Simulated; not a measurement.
# NbSn2: results and run times by method

The system is a crystal of composition NbSn2. A relaxation of cell and atoms at the r²SCAN level (6 atoms, 8×8×8 k mesh) took 1.8 min, on 1 thread of an Arm Neoverse V2.

Starting cell: 6 atoms, space group Fd-3m, edges of 5.736 Å, angles of 60°, 22.24 Å³ per atom. Relaxations of cell and atoms, computed with an electronic-structure code. Settings: no spin polarisation.

| Method | Basis | k mesh | Relaxed volume (Å³/atom) | Gap (eV) | Wall time | Hardware |
| --- | --- | --- | --- | --- | --- | --- |
| PBE | PAW, 420 eV | 4×4×4 | 23.90 | none | 17 s | 1 thread, Arm Neoverse V1 |
| r²SCAN | PAW, 500 eV | 8×8×8 | 23.08 | none | 1.8 min | 1 thread, Arm Neoverse V2 |

No cost ratio is given, since the runs differ in hardware and settings.

The r²SCAN run was launched with `dft run input.yaml --threads 1 --pin off --max-ram 3072MiB --backend cpu --events-out ev --progress --plain --runs-dir out`.

Each time is the wall time of a single run on a shared host, where other jobs can slow it. The times of the program are those of a development build of December 2026. The results hold for the settings shown, and need not be converged.
